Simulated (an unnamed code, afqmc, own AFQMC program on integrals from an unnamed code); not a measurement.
CH6CuN at 14 levels of theory: results, times and hardware

CH6CuN (SMILES [CH3][Cu-][NH3+]) has 9 atoms, and is taken here as neutral and with spin multiplicity 1. A run at the CCSD(T)/def2-TZVPP level (210 basis functions) took 55 s in the unnamed code, on 4 threads of an Arm Neoverse V2.

Neighbour distances: Cu–N 1.98 Å, Cu–C 1.90 Å, N–H 1.01 Å, C–H 1.10 Å. Single points, run with the unnamed code. Hardware for each run: 4 threads of an Arm Neoverse V2.

Method     Basis                       Energy (hartree)  Correlation energy (hartree)  HOMO–LUMO gap (eV)  Dipole (D)  Wall time  Notes
LDA        def2-TZVPP (210 functions)  −1733.44683       –                             3.43                –           0.90 s
BLYP-D4    def2-TZVPP (210 functions)  −1737.12323       –                             3.17                –           1.6 s
B97M-V     def2-TZVPP (210 functions)  −1736.71070       –                             3.40                –           6.5 s
r²SCAN-D4  def2-TZVPP (210 functions)  −1736.98973       –                             3.88                6.18        3.4 s      also forces
HSE06-D4   def2-TZVPP (210 functions)  −1736.68708       –                             4.24                –           2.1 s
LC-ωPBE    def2-TZVPP (210 functions)  −1736.79470       –                             9.48                –           1.8 s
PBE0-D4    def2-TZVPP (210 functions)  −1736.69633       –                             5.01                –           1.9 s
B2PLYP     def2-TZVPP (210 functions)  −1736.69543       –                             –                   –           3.3 s      11 frozen orbitals
MP2        def2-QZVPP (394 functions)  −1735.85207       −1.03186                      –                   –           12 s       11 frozen orbitals
RPA@PBE    def2-TZVPP (210 functions)  −1736.07846       −1.36531                      –                   –           3.6 s      11 frozen orbitals
CCSD(T)    def2-TZVPP (210 functions)  −1735.73235       −0.95687                      –                   –           55 s       11 frozen orbitals

At the same numerical settings on the same kind of machine, B2PLYP/def2-TZVPP took about 2.1 times as long as BLYP-D4/def2-TZVPP, RPA@PBE/def2-TZVPP about 2.2 times and CCSD(T)/def2-TZVPP about 34 times. No ratio to BLYP-D4/def2-TZVPP is drawn for r²SCAN-D4/def2-TZVPP or MP2/def2-QZVPP, since the runs differ in settings.

Another geometry was used too. Neighbour distances: Cu–N 1.98 Å, Cu–C 1.90 Å, N–H 1.02 Å, C–H 1.10 Å. Single point, computed with afqmc (an in-house AFQMC program). Settings: def2-TZVP (143 functions); 26 correlated electrons; integrals made beforehand. AFQMC/CISD (phaseless, with the CISD trial state; statistical error 0.59 millihartree) result: energy −1735.63827 hartree.

The geometry is the same as just above. Single points, run with the unnamed code.

Method   Basis                       Energy (hartree)  Correlation energy (hartree)  Wall time  Hardware                                           Notes
PBE      def2-TZVP (143 functions)   −1736.68571       –                             4.5 s      1 thread, AMD EPYC 7R13 (Zen 3)                    unrestricted
HF       def2-TZVP (143 functions)   −1734.77032       –                             4.7 s      1 × NVIDIA H100 + 1 thread, AMD EPYC 7R13 (Zen 3)  unrestricted
CCSD(T)  def2-TZVPP (210 functions)  −1735.73214       −0.95734                      4.4 s      1 × NVIDIA H100 + 1 thread, AMD EPYC 7R13 (Zen 3)  11 frozen orbitals

No ratio to PBE/def2-TZVP is drawn for CCSD(T)/def2-TZVPP, since the runs differ in hardware and settings.

The CCSD(T)/def2-TZVPP (CPU) run was launched with:
    dft run in.yaml --threads 4 --pin off --events-out ev --progress --plain --max-ram 10444MiB

Each time is the wall time of a single run on a host shared with other jobs, which makes it rough. Other jobs may have used the GPU too. The times of the unnamed code are those of a development build of December 2026. Unless noted, its times include a search for a lower state from other starts. Results belong to these settings; their convergence is not shown here.
